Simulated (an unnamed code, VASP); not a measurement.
# TiV2O7 at 2 levels of theory: results, times and hardware

The system is a periodic cell of composition TiV2O7. A run at the r²SCAN level (40 atoms, 3×3×3 k mesh) took 1.7 min in the unnamed code, on 1 thread of an Arm Neoverse V2.

Cell: 40 atoms, space group Pa-3, edges of 8.584 Å, angles of 90°, 15.81 Å³ per atom. Single points with forces and stress, computed with the unnamed code. Settings: no spin polarisation. Hardware for each run: 1 thread of an Arm Neoverse V2.
- PBE (plane waves to 420 eV with PAW; 2×2×2 mesh): 32 s; gap 2.07 eV, pressure 1.9 GPa, largest force 0.122 eV/Å
- r²SCAN (plane waves to 500 eV with PAW; 3×3×3 mesh; also populations and field gradients): 1.7 min; gap 2.36 eV, pressure −1.6 GPa, largest force 0.365 eV/Å

No ratio is drawn from the two times, since the runs differ in settings.

The cell is the same as above. Single point with forces, stress and field gradients, run with VASP 6.6.1. Settings: plane waves to 580 eV with PAW (O, Ti_sv, V_sv); a 3×3×3 k mesh; no spin polarisation. r²SCAN result: gap 2.37 eV, pressure −0.8 GPa, largest force 0.199 eV/Å.

The r²SCAN (unnamed code) run was launched with `dft run input.yaml --threads 1 --pin off --max-ram 2560MiB --backend cpu --events-out ev --progress --plain --runs-dir out`.

Each time is the wall time of a single run on a host shared with other jobs, which makes it rough. The unnamed code was a development build of December 2026, and later builds may differ in speed. Gaps are read on the k mesh, which can miss the band edges. Results belong to these settings; their convergence is not shown here.
